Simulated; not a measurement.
# CH8OSi3: results and run times by method

CH8OSi3 has 13 atoms, and is taken here as neutral and with spin multiplicity 1. A run at the CCSD(T)/def2-TZVPP level (300 basis functions) needed 4.9 min, on 4 threads of an Arm Neoverse V1. Every run below took under ten minutes.

Neighbour distances include: Si–Si 2.36 to 2.72 Å, Si–O 1.67 Å, Si–C 1.88 Å, Si–H 1.49 Å. Single points, computed with an electronic-structure code. Each run used 4 threads of an Arm Neoverse V1.

| Method | Basis | Energy (hartree) | Correlation energy (hartree) | HOMO–LUMO gap (eV) | Dipole (D) | Wall time | Notes |
| --- | --- | --- | --- | --- | --- | --- | --- |
| PBE-D4 | def2-TZVPP (300 functions) | −986.18683 | – | 4.47 | 2.03 | 3.6 s | also forces |
| r²SCAN-D4 | def2-TZVPP (300 functions) | −986.63272 | – | 4.96 | 2.06 | 7.5 s | also forces |
| B3LYP-D4 | def2-TZVPP (300 functions) | −986.85771 | – | 5.94 | 2.14 | 8.0 s | also forces |
| PBE0-D4 | def2-TZVPP (300 functions) | −986.28312 | – | 6.28 | – | 5.5 s |  |
| ωB97X-V | def2-TZVPP (300 functions) | −986.59870 | – | 10.40 | – | 13 s |  |
| B2PLYP | def2-TZVPP (300 functions) | −986.31629 | – | – | – | 8.5 s | 17 frozen orbitals |
| MP2 | def2-QZVPP (564 functions) | −985.20624 | −0.83103 | – | – | 42 s | 17 frozen orbitals |
| CCSD(T) | def2-TZVPP (300 functions) | −985.21003 | −0.86747 | – | – | 4.9 min | 17 frozen orbitals |

At the same numerical settings on the same kind of machine, r²SCAN-D4/def2-TZVPP took about 2.1 times as long as PBE-D4/def2-TZVPP, and B3LYP-D4/def2-TZVPP about 2.2 times. No ratio to PBE-D4/def2-TZVPP is drawn for the other higher levels, since the runs differ in settings.

The CCSD(T)/def2-TZVPP run was launched with `dft run in.yaml --threads 4 --pin off --events-out ev --progress --plain --max-ram 10444MiB`.

Times are wall-clock times, each measured once on a host shared with other jobs, which makes it rough. The program was a development build of December 2026, and later builds may differ in speed. Unless noted, its times include a search for a lower state from other starts. Results belong to these settings; their convergence is not shown here.
